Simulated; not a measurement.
# How long does CCSD(T) take for C3H4BBrN2?

C3H4BBrN2 (SMILES Bn1ccc(Br)n1) has 11 atoms, and is taken here as neutral and with spin multiplicity 1. A run at the CCSD(T)/def2-SVP level (136 basis functions) needed 73 s, on 2 threads of an Intel Xeon at 2.5 GHz (Skylake/Cascade Lake). Every run below took under five minutes.

Neighbour distances include: C–Br 1.87 Å, N–N 1.38 Å, C–N 1.31 to 1.39 Å, C–C 1.37 to 1.43 Å. Single points, computed with an electronic-structure code. Hardware for each run: 2 threads of an Intel Xeon at 2.5 GHz (Skylake/Cascade Lake).
- PBE0 (def2-SVPD, 193 functions; also forces): 20 s; energy −2824.15108 hartree, HOMO–LUMO gap 5.80 eV, dipole 2.89 D
- MP2 (def2-TZVPP, 290 functions; 15 frozen orbitals): 31 s; energy −2823.25243 hartree, correlation energy −1.24610 hartree
- CCSD(T) (def2-SVP, 136 functions; 15 frozen orbitals): 73 s; energy −2822.50686 hartree, correlation energy −1.09820 hartree

No ratio to PBE0/def2-SVPD is drawn for MP2/def2-TZVPP or CCSD(T)/def2-SVP, since the runs differ in settings.

Another geometry was used too. Neighbour distances include: C–Br 1.87 Å, N–N 1.35 Å, C–N 1.30 to 1.38 Å, C–C 1.36 to 1.42 Å. Single point, computed with an electronic-structure code. Settings: def2-SVP (136 functions); no search from other starts. r²SCAN-D4 took 4.5 s on 2 threads of an Intel Xeon at 2.5 GHz (Skylake/Cascade Lake). Result: energy −2824.57284 hartree, HOMO–LUMO gap 4.21 eV.

The CCSD(T)/def2-SVP run was launched with `dft run input.yaml --threads 2 --pin off --max-ram 5220MiB --events-out events.jsonl --progress --plain --runs-dir runs`.

Times are wall-clock times, each measured once on a shared host, where other jobs can slow it. The program was a development build of December 2026, and later builds may differ in speed. Unless noted, its times include a search for a lower state from other starts. Results belong to these settings; their convergence is not shown here.
